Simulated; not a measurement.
# TaCl3F at 2 levels of theory: results, times and hardware

The system is a crystal of composition TaCl3F. A run at the r²SCAN level (10 atoms, 6×6×4 k mesh) needed 1.8 min, on 1 thread of an Arm Neoverse V1.

Cell: 10 atoms, space group C2/m, edges of 7.432, 7.432 and 9.516 Å, angles of 129.2°, 129.2° and 51.9°, 29.40 Å³ per atom. Single points with forces and stress, computed with an electronic-structure code. Settings: a 6×6×4 k mesh; no spin polarisation. Each run used 1 thread of an Arm Neoverse V1.
- PBE (plane waves to 420 eV with PAW; also bands on a path, DOS, Bader charges, populations and fields on a grid): 5.8 min; gap 0.90 eV, pressure 0.0 GPa, largest force 0.001 eV/Å
- r²SCAN (plane waves to 500 eV with PAW): 1.8 min; gap 1.20 eV, pressure −1.3 GPa, largest force 0.319 eV/Å

No ratio is drawn from the two times, since the runs differ in settings.

The r²SCAN run was launched with `dft run input.yaml --threads 1 --pin off --max-ram 2560MiB --backend cpu --events-out ev --progress --plain --runs-dir out`.

Times are wall-clock times, each measured once on a shared host, where other jobs can slow it. The program was a development build of December 2026, and later builds may differ in speed. Gaps are read on the k mesh, which can miss the band edges. Results belong to these settings; their convergence is not shown here.
